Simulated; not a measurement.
# What CAM-B3LYP and B97 cost for HfH4SeO3

HfH4SeO3 has 9 atoms, and is taken here with a charge of −1 and with spin multiplicity 2. A run at the B97/x2c-TZVPPall level (294 basis functions) took 8.0 min, on 4 threads of an Arm Neoverse V2. Every run below took under ten minutes.

Neighbour distances: Hf–Se 2.62 Å, Hf–O 1.91 to 1.92 Å, Se–H 1.47 Å, O–H 0.95 Å. Single points with forces, computed with an electronic-structure code. Settings: unrestricted. Each one ran with 4 threads of an Arm Neoverse V2.

| Method | Basis | Energy (hartree) | Wall time | Notes |
| --- | --- | --- | --- | --- |
| B97 | x2c-TZVPPall (294 functions) | −17738.71898 | 8.0 min |  |
| CAM-B3LYP-D3(BJ) | def2-mTZVP (156 functions) | −2677.94775 | 16 s | core potential |

No cost ratio is given, since the runs differ in settings.

The B97/x2c-TZVPPall run was launched with `dft run in.yaml --threads 4 --pin off --events-out ev --progress --plain --max-ram 11315MiB`.

Each time is the wall time of a single run on a host shared with other jobs, which makes it rough. The times of the program are those of a development build of December 2026. Unless noted, its times include a search for a lower state from other starts. Results belong to these settings; their convergence is not shown here.
